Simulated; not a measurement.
# The cost of calculations on C2HGeSi

C2HGeSi (SMILES [C]=[C]1[SiH]=[Ge]1) has 5 atoms, and is taken here as neutral and with spin multiplicity 2. A run at the r²SCAN-D4/def2-SVP level (83 basis functions) finished in 2.3 s, on 1 thread of an Intel Xeon 6975P-C (Granite Rapids). Every run below took under ten seconds.

Neighbour distances include: Ge–Si 2.26 Å, Ge–C 2.06 Å, Si–C 1.92 Å, C–C 1.26 Å. Single points, computed with an electronic-structure code. Settings: unrestricted. Each one ran with 1 thread of an Intel Xeon 6975P-C (Granite Rapids).
- r²SCAN-D4 (def2-SVP, 83 functions; no search from other starts): 2.3 s; energy −2442.63228 hartree
- HF (STO-3G, 38 functions): 1.2 s; energy −2412.48118 hartree

No cost ratio is given, since the runs differ in settings.

The r²SCAN-D4/def2-SVP run was launched with `dft run input.yaml --threads 1 --pin off --max-ram 2610MiB --events-out events.jsonl --progress --plain --runs-dir runs`.

Times are wall-clock times, each measured once on a shared host, where other jobs can slow it. The program was a development build of December 2026, and later builds may differ in speed. Unless noted, its times include a search for a lower state from other starts. Results belong to these settings; their convergence is not shown here.
